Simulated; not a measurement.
# The cost of calculations on C5H11Al

C5H11Al (SMILES CCC=[CH][AlH][CH3]) has 17 atoms, and is taken here as neutral and with spin multiplicity 1. A run at the r²SCAN-D4/def2-SVP level (143 basis functions) needed 2.3 s, on 4 threads of an Arm Neoverse V1. Every run below took under ten seconds.

Neighbour distances: Al–C 1.98 to 1.99 Å, C–C 1.34 to 1.53 Å, Al–H 1.55 Å, C–H 1.09 to 1.10 Å. Single points, run with an electronic-structure code. Each one ran with 4 threads of an Arm Neoverse V1.
- r²SCAN-D4 (def2-SVP, 143 functions; no search from other starts): 2.3 s; energy −439.18372 hartree
- HF (STO-3G, 45 functions): 0.18 s; energy −432.43819 hartree

No cost ratio is given, since the runs differ in settings.

The r²SCAN-D4/def2-SVP run was launched with `dft run input.yaml --threads 4 --pin off --max-ram 7830MiB --events-out events.jsonl --progress --plain --runs-dir runs`.

Each time is the wall time of a single run on a host shared with other jobs, which makes it rough. The times of the program are those of a development build of December 2026. Unless noted, its times include a search for a lower state from other starts. Results belong to these settings; their convergence is not shown here.
